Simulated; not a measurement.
# Ti2Cl2: results and run times by method

Ti2Cl2 has 4 atoms, and is taken here as neutral and with spin multiplicity 1. A run at the RPA@PBE/def2-TZVP level (164 basis functions) needed 21 s, on 4 threads of an Arm Neoverse V1, building on an earlier run. Every run below took under a minute.

Neighbour distances: Ti–Ti 2.11 Å, Ti–Cl 2.39 Å. Single points, run with an electronic-structure code. Settings: no search from other starts. Hardware for each run: 4 threads of an Arm Neoverse V1.

| Method | Basis | Energy (hartree) | Correlation energy (hartree) | HOMO–LUMO gap (eV) | Wall time | Notes |
| --- | --- | --- | --- | --- | --- | --- |
| PBE-D4 | def2-TZVP (164 functions) | −2618.60459 | – | 0.26 | 2.6 s | started from an earlier run; also forces |
| r²SCAN-D4 | def2-TZVP (164 functions) | −2619.27307 | – | 0.56 | 5.5 s | started from an earlier run |
| HF | def2-TZVP (164 functions) | −2615.80906 | – | 5.37 | 9.0 s | started from an earlier run |
| B3LYP-D4 | 6-31G (80 functions) | −2619.20992 | – | 2.00 | 2.1 s |  |
| PBE0-D4 | def2-TZVP (164 functions) | −2618.66847 | – | 2.28 | 6.5 s | started from an earlier run |
| PBE-QIDH | def2-TZVP (164 functions) | −2618.20923 | – | – | 44 s | 20 frozen orbitals; started from an earlier run |
| MP2 | def2-TZVP (164 functions) | −2616.87087 | −1.06178 | – | 27 s | 20 frozen orbitals; started from an earlier run |
| RPA@PBE | def2-TZVP (164 functions) | −2617.45891 | −1.81037 | – | 21 s | 20 frozen orbitals; started from an earlier run |

No ratio to PBE-D4/def2-TZVP is drawn for the higher levels, since the runs differ in settings.

The RPA@PBE/def2-TZVP run was launched with `dft run in.yaml --threads 4 --pin off --events-out ev --progress --plain --max-ram 4787MiB`.

Each time is the wall time of a single run on a shared host, where other jobs can slow it. The times of the program are those of a development build of December 2026. Results belong to these settings; their convergence is not shown here.
